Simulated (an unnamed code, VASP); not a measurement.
# B: results and run times by method

The system is a crystal of composition B. A run at the HSE06 level (1 atom, 10×10×10 k mesh) took 2.6 min in VASP, with 1 MPI rank on an Intel Xeon 6975P-C (Granite Rapids).

Cell: 1 atom, space group Im-3m, edges of 1.999 Å, angles of 109.5°, 6.15 Å³ per atom. Single points, computed with VASP 6.6.1. Settings: plane waves to 520 eV with PAW (B); no spin polarisation.
- LDA (18×18×18 mesh; also field gradients): 5.8 s with 1 MPI rank on an Intel Xeon Platinum 8259CL (Cascade Lake); no gap, pressure −8.0 GPa
- PBE (18×18×18 mesh): 4.4 s with 1 MPI rank on an Intel Xeon Platinum 8259CL (Cascade Lake); no gap, pressure −0.1 GPa
- r²SCAN (18×18×18 mesh; also field gradients): 25 s with 1 MPI rank on an Intel Xeon Platinum 8259CL (Cascade Lake); no gap, pressure −4.2 GPa
- HSE06 (10×10×10 mesh): 2.6 min with 1 MPI rank on an Intel Xeon 6975P-C (Granite Rapids); no gap, pressure −3.6 GPa

With matching settings and hardware, r²SCAN took about 4.3 times as long as LDA. No ratio to LDA is drawn for HSE06, since the runs differ in hardware and settings. The times of r²SCAN and HSE06 include a first step with PBE, which took 5.9 s and 1.0 s.

Starting cell: 3 atoms, space group P6/mmm, edges of 3.333, 3.333 and 2.043 Å, angles of 90°, 90° and 120°, 6.55 Å³ per atom. Relaxations of cell and atoms, run with the unnamed code. Settings: an 11×11×15 k mesh; no spin polarisation.
- RPBE (plane waves to 420 eV with PAW (another set)): relaxed volume 6.80 Å³/atom, no gap
- r²SCAN (plane waves to 500 eV with PAW (another set)): relaxed volume 6.69 Å³/atom, no gap

Each step of the HSE06 run was launched with `mpirun -np 1 vasp_std > vasp.out`.

Times are wall-clock times, each measured once on a host shared with other jobs, which makes it rough. The results hold for the settings shown, and need not be converged.
